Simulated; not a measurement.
# How long does r²SCAN take for ScAlSi?

The system is a crystal of composition ScAlSi. A relaxation of cell and atoms at the r²SCAN level (6 atoms, 6×6×4 k mesh) took 62 s, on 1 thread of an Arm Neoverse V1.

Starting cell: 6 atoms, space group Cmcm, edges of 5.361, 5.361 and 5.524 Å, angles of 90°, 90° and 137.8°, 17.76 Å³ per atom. Relaxation of cell and atoms, run with an electronic-structure code. Settings: plane waves to 500 eV with PAW; a 6×6×4 k mesh; no spin polarisation. r²SCAN took 62 s on 1 thread of an Arm Neoverse V1. Result: relaxed volume 17.17 Å³/atom, no gap.

Starting cell: 6 atoms, space group Cmcm, edges of 5.296, 5.296 and 5.487 Å, angles of 90°, 90° and 137.4°, 17.36 Å³ per atom. Relaxation of cell and atoms, computed with an electronic-structure code. Settings: plane waves to 420 eV with PAW; a 6×6×4 k mesh; no spin polarisation. PBEsol took 29 s on 1 thread of an Arm Neoverse V2. Result: relaxed volume 16.89 Å³/atom, no gap.

The r²SCAN run was launched with `dft run input.yaml --threads 1 --pin off --max-ram 2560MiB --backend cpu --events-out ev --progress --plain --runs-dir out`.

Times are wall-clock times, each measured once on a shared host, where other jobs can slow it. The times of the program are those of a development build of December 2026. Results belong to these settings; their convergence is not shown here.
